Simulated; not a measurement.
# Timings for C2H5Al: r²SCAN, CCSD(T) and more

C2H5Al (SMILES C[CH2][Al]) has 8 atoms, and is taken here as neutral and with spin multiplicity 1. A run at the CCSD(T)/def2-TZVP level (129 basis functions) finished in 11 s, on 2 threads of an Intel Xeon at 2.5 GHz (Skylake/Cascade Lake). Every run below took under a minute.

Neighbour distances: Al–C 2.00 Å, C–C 1.54 Å, C–H 1.09 to 1.10 Å. Single points, computed with an electronic-structure code. Hardware for each run: 2 threads of an Intel Xeon at 2.5 GHz (Skylake/Cascade Lake).
- PBE0 (def2-TZVPD, 162 functions; also forces): 5.1 s; energy −321.43009 hartree, HOMO–LUMO gap 4.02 eV, dipole 0.84 D
- CCSD(T) (def2-TZVP, 129 functions; 7 frozen orbitals): 11 s; energy −321.01792 hartree, correlation energy −0.45585 hartree

No cost ratio is given, since the runs differ in settings.

Another geometry was used too. Neighbour distances: Al–C 2.03 Å, C–C 1.54 Å, C–H 1.09 to 1.11 Å. Single point, run with an electronic-structure code. Settings: def2-SVP (71 functions); no search from other starts. r²SCAN-D4 took 1.6 s on 2 threads of an Intel Xeon at 2.5 GHz (Skylake/Cascade Lake). Result: energy −321.38806 hartree.

The CCSD(T)/def2-TZVP run was launched with `dft run input.yaml --threads 2 --pin off --max-ram 4350MiB --events-out events.jsonl --progress --plain --runs-dir runs`.

Times are wall-clock times, each measured once on a shared host, where other jobs can slow it. The times of the program are those of a development build of December 2026. Unless noted, its times include a search for a lower state from other starts. The results hold for the settings shown, and need not be converged.
